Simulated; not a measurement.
CH7SeSn: results and run times by method

CH7SeSn (SMILES C[SeH+][SnH3]) has 10 atoms, and is taken here with a charge of +1 and with spin multiplicity 1. A run at the CCSD(T)/def2-SVP level (107 basis functions) finished in 11 s, on 2 threads of an Intel Xeon at 2.7 GHz. Every run below took under a minute.

Neighbour distances include: Sn–Se 2.74 Å, C–Se 1.98 Å, Sn–H 1.70 Å, Se–H 1.48 Å. Single points, computed with an electronic-structure code. Settings: core potential. Each run used 2 threads of an Intel Xeon at 2.7 GHz.

Method   Basis                       Energy (hartree)  Correlation energy (hartree)  HOMO–LUMO gap (eV)  Wall time  Notes
PBE0     def2-TZVPD (213 functions)  −2657.58033       –                             7.28                12 s       also forces
MP2      def2-TZVPP (227 functions)  −2655.68748       −0.78379                      –                   6.3 s      14 frozen orbitals
CCSD(T)  def2-SVP (107 functions)    −2655.11053       −0.56140                      –                   11 s       14 frozen orbitals

No ratio to PBE0/def2-TZVPD is drawn for MP2/def2-TZVPP or CCSD(T)/def2-SVP, since the runs differ in settings.

Another geometry was used too. Neighbour distances include: Sn–Se 2.67 Å, C–Se 1.95 Å, Sn–H 1.66 to 1.67 Å, Se–H 1.45 Å. Single point, computed with an electronic-structure code. Settings: def2-SVP (107 functions); no search from other starts; core potential. r²SCAN-D4 took 1.9 s on 2 threads of an Intel Xeon at 2.7 GHz. Result: energy −2657.60750 hartree.

The CCSD(T)/def2-SVP run was launched with:
    dft run input.yaml --threads 2 --pin off --max-ram 4350MiB --events-out events.jsonl --progress --plain --runs-dir runs

Each time is the wall time of a single run on a shared host, where other jobs can slow it. The times of the program are those of a development build of December 2026. Unless noted, its times include a search for a lower state from other starts. Results belong to these settings; their convergence is not shown here.
